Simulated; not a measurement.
# How long does PBE0 take for Si2H5OF?

Si2H5OF has 9 atoms, and is taken here as neutral and with spin multiplicity 1. A geometry optimisation at the PBE0-D4/6-31G* level (78 basis functions) finished in 2.3 min, on 1 thread of an Arm Neoverse V2. Every run below took under five minutes.

Neighbour distances at the start: Si–O 1.66 to 1.67 Å, Si–H 1.49 to 1.54 Å, F–H 0.93 Å. No bond of normal length joins Si2H4O and HF, which come within 2.66 Å. Geometry optimisation, run with an electronic-structure code. Settings: 6-31G* (78 functions). PBE0-D4 took 2.3 min on 1 thread of an Arm Neoverse V2. Result: energy −756.60243 hartree, dipole 1.79 D.

Neighbour distances at the start: Si–O 1.66 Å, Si–H 1.48 to 1.54 Å, F–H 0.93 Å. No bond of normal length joins Si2H4O and HF, which come within 2.66 Å. Geometry optimisation, computed with an electronic-structure code. Settings: 6-31G* (78 functions). B3LYP took 2.2 min on 1 thread of an Arm Neoverse V2. Result: energy −757.06684 hartree, dipole 1.70 D.

The PBE0-D4 run was launched with `dft run input.yaml --threads 1 --pin off --max-ram 2048MiB --backend cpu --events-out ev --progress --plain --runs-dir out`.

Times are wall-clock times, each measured once on a shared host, where other jobs can slow it. The program was a development build of December 2026, and later builds may differ in speed. Unless noted, its times include a search for a lower state from other starts. The results hold for the settings shown, and need not be converged.
